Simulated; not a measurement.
# What HF and r²SCAN cost for AlBSiHF

AlBSiHF (SMILES [F][Al][B]=[SiH+]) has 5 atoms, and is taken here with a charge of +1 and with spin multiplicity 2. A run at the r²SCAN-D4/def2-SVP level (69 basis functions) finished in 6.6 s, on 1 thread of an Arm Neoverse V1. Every run below took under ten seconds.

Neighbour distances: Al–F 1.64 Å, B–Si 1.81 Å, Al–B 1.94 Å, Si–H 1.46 Å. Single points, run with an electronic-structure code. Settings: unrestricted. Hardware for each run: 1 thread of an Arm Neoverse V1.
- r²SCAN-D4 (def2-SVP, 69 functions; no search from other starts): 6.6 s; energy −656.47848 hartree
- HF (STO-3G, 29 functions): 1.4 s; energy −647.32543 hartree

No cost ratio is given, since the runs differ in settings. ⟨S²⟩ of the unrestricted determinant reaches 1.47, against 0.75 for a pure spin state.

The r²SCAN-D4/def2-SVP run was launched with `dft run input.yaml --threads 1 --pin off --max-ram 2610MiB --events-out events.jsonl --progress --plain --runs-dir runs`.

Each time is the wall time of a single run on a host shared with other jobs, which makes it rough. The program was a development build of December 2026, and later builds may differ in speed. Unless noted, its times include a search for a lower state from other starts. The results hold for the settings shown, and need not be converged.
